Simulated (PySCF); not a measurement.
# What ωB97X-D and PBE0 cost for C4H5F3GaN

C4H5F3GaN (SMILES CC#[N+][GaH2-][C](F)=C(F)F) has 14 atoms, and is taken here as neutral and with spin multiplicity 1. An NMR calculation at the PBE0/pcSseg-1 level (202 basis functions) finished in 30 s in PySCF, on 1 thread of an Arm Neoverse V2. Every run below took under a minute.

Neighbour distances include: Ga–N 2.11 Å, Ga–C 2.01 Å, C–F 1.31 to 1.36 Å, C–N 1.15 Å. NMR calculations, run with PySCF 2.14.0 (with in-house routines). Settings: pcSseg-1 (202 functions); density fitting. Each run used 1 thread of an Arm Neoverse V2.

| Method | Mean C shielding (ppm) | Mean H shielding (ppm) | HOMO–LUMO gap (eV) | Wall time | Notes |
| --- | --- | --- | --- | --- | --- |
| PBE0 | 72.9 | 28.06 | 6.57 | 30 s | continuum solvent, water |
| ωB97X-D | 73.9 | 28.30 | 9.36 | 41 s |  |

No cost ratio is given, since the runs differ in settings.

Times are wall-clock times, each measured once on a shared host, where other jobs can slow it. The results hold for the settings shown, and need not be converged.
